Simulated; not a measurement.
# AlBO3: results and run times by method

The system is a crystal of composition AlBO3. A run at the r²SCAN level (10 atoms, 8×4×4 k mesh) took 49 s, on 1 thread of an Arm Neoverse V1. Every run below took under ten minutes.

Cell: 10 atoms, space group Pcc2, edges of 2.972, 6.424 and 8.972 Å, angles of 90°, 17.13 Å³ per atom. Single points with forces and stress, run with an electronic-structure code. Settings: an 8×4×4 k mesh; no spin polarisation. Each run used 1 thread of an Arm Neoverse V1.

| Method | Basis | Gap (eV) | Pressure (GPa) | Largest force (eV/Å) | Wall time | Notes |
| --- | --- | --- | --- | --- | --- | --- |
| PBE | PAW, 420 eV | 4.15 | 0.0 | 0.009 | 5.7 min | also bands on a path, DOS, Bader charges, populations and fields on a grid |
| r²SCAN | PAW, 500 eV | 4.85 | −2.8 | 0.578 | 49 s |  |

No cost ratio is given, since the runs differ in settings.

The r²SCAN run was launched with `dft run input.yaml --threads 1 --pin off --max-ram 2560MiB --backend cpu --events-out ev --progress --plain --runs-dir out`.

Times are wall-clock times, each measured once on a host shared with other jobs, which makes it rough. The program was a development build of December 2026, and later builds may differ in speed. Gaps are read on the k mesh, which can miss the band edges. Results belong to these settings; their convergence is not shown here.
